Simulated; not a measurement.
# What PBE and RPA@r²SCAN cost for C10H10Br2Hf

C10H10Br2Hf has 23 atoms, and is taken here as neutral and with spin multiplicity 1. A run at the RPA@r²SCAN/def2-mTZVPP level (348 basis functions) finished in 57 s, on 4 threads of an Arm Neoverse V1. Every run below took under five minutes.

Neighbour distances: Hf–Br 2.58 Å, Hf–C 2.51 to 2.56 Å, C–C 1.42 to 1.43 Å, C–H 1.10 Å. Single points, computed with an electronic-structure code. Settings: no search from other starts; core potential. Each one ran with 4 threads of an Arm Neoverse V1.

| Method | Basis | Energy (hartree) | Correlation energy (hartree) | HOMO–LUMO gap (eV) | Wall time | Notes |
| --- | --- | --- | --- | --- | --- | --- |
| PBE-D4 | def2-SVP (286 functions) | −5581.49566 | – | 3.23 | 11 s | started from an earlier run |
| r²SCAN-D4 | def2-TZVP (506 functions) | −5583.55640 | – | 3.58 | 40 s | started from an earlier run |
| PBE0-D4 | def2-SVP (286 functions) | −5581.69051 | – | 5.06 | 18 s | started from an earlier run |
| B2GP-PLYP | def2-mTZVPP (348 functions) | −5581.98401 | – | – | 2.6 min | 28 frozen orbitals; also forces |
| MP2 | def2-SVP (286 functions) | −5578.15590 | −2.06959 | – | 20 s | 28 frozen orbitals; started from an earlier run |

No ratio to PBE-D4/def2-SVP is drawn for the higher levels, because of different settings or a start from an earlier run.

Another geometry was used too. Neighbour distances: Hf–Br 2.47 to 2.63 Å, Hf–C 2.49 to 2.61 Å, C–C 1.36 to 1.49 Å, C–H 1.02 to 1.14 Å. The geometry need not be a minimum. Single point, computed with an electronic-structure code. Settings: def2-mTZVPP (348 functions); density fitting; core potential. RPA@r²SCAN (28 frozen orbitals) took 57 s on 4 threads of an Arm Neoverse V1. Result: energy −5580.05933 hartree, correlation energy −3.08095 hartree.

The RPA@r²SCAN/def2-mTZVPP run was launched with `dft run in.yaml --threads 4 --pin off --events-out ev --progress --plain --max-ram 6963MiB`.

Each time is the wall time of a single run on a host shared with other jobs, which makes it rough. The program was a development build of December 2026, and later builds may differ in speed. Unless noted, its times include a search for a lower state from other starts. Results belong to these settings; their convergence is not shown here.
